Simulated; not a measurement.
# C5HF8InO2: results and run times by method

C5HF8InO2 (SMILES FC(F)(F)C1=CC(C(F)(F)F)=[O+][In-]([F])([F])[O]1) has 17 atoms, and is taken here as neutral and with spin multiplicity 1. A run at the CCSD(T)/def2-TZVPP level (529 basis functions) finished in 1.9 min, on one NVIDIA H100 GPU and 11 threads of an AMD EPYC 7R13 (Zen 3). Every run below took under five minutes.

Neighbour distances include: In–F 1.92 Å, In–O 2.11 Å, C–F 1.33 Å, C–O 1.26 Å. Single points, run with an electronic-structure code. Settings: core potential. Hardware for each run: one NVIDIA H100 GPU and 11 threads of an AMD EPYC 7R13 (Zen 3).

| Method | Basis | Energy (hartree) | Correlation energy (hartree) | HOMO–LUMO gap (eV) | Dipole (D) | Wall time | Notes |
| --- | --- | --- | --- | --- | --- | --- | --- |
| BLYP-D4 | def2-TZVPP (529 functions) | −1330.93193 | – | 3.27 | – | 3.2 s |  |
| revPBE-D4 | def2-TZVPP (529 functions) | −1330.79531 | – | 3.30 | – | 3.9 s |  |
| B97M-V | def2-TZVPP (529 functions) | −1330.75709 | – | 3.70 | – | 4.5 s |  |
| r²SCAN-D4 | def2-TZVPP (529 functions) | −1330.66237 | – | 3.60 | 2.91 | 6.0 s | also forces |
| HSE06-D4 | def2-TZVPP (529 functions) | −1329.90278 | – | 4.45 | – | 6.0 s |  |
| PBE0-D4 | def2-TZVPP (529 functions) | −1329.95220 | – | 5.22 | – | 3.6 s |  |
| ωB97X-V | def2-TZVPP (529 functions) | −1330.68580 | – | 9.56 | – | 6.0 s |  |
| PBE-QIDH | def2-TZVPP (529 functions) | −1329.58401 | – | – | – | 5.5 s | 19 frozen orbitals |
| MP2 | def2-QZVPP (967 functions) | −1328.97435 | −3.94815 | – | – | 7.0 s | 19 frozen orbitals |
| RPA@PBE | def2-TZVPP (529 functions) | −1329.90997 | −5.16729 | – | – | 7.0 s | 19 frozen orbitals |
| CCSD(T) | def2-TZVPP (529 functions) | −1328.57172 | −3.59753 | – | – | 1.9 min | 19 frozen orbitals |

No ratio to BLYP-D4/def2-TZVPP is drawn for the higher levels, because of different settings or a GPU on a shared host.

The CCSD(T)/def2-TZVPP run was launched with `dft run in.yaml --threads 11 --pin off --events-out ev --progress --plain --max-ram 174080MiB --backend cuda --devices 0, --max-vram 75GiB`.

Each time is the wall time of a single run on a host shared with other jobs, which makes it rough. The times of the program are those of a development build of December 2026. Unless noted, its times include a search for a lower state from other starts. Results belong to these settings; their convergence is not shown here.
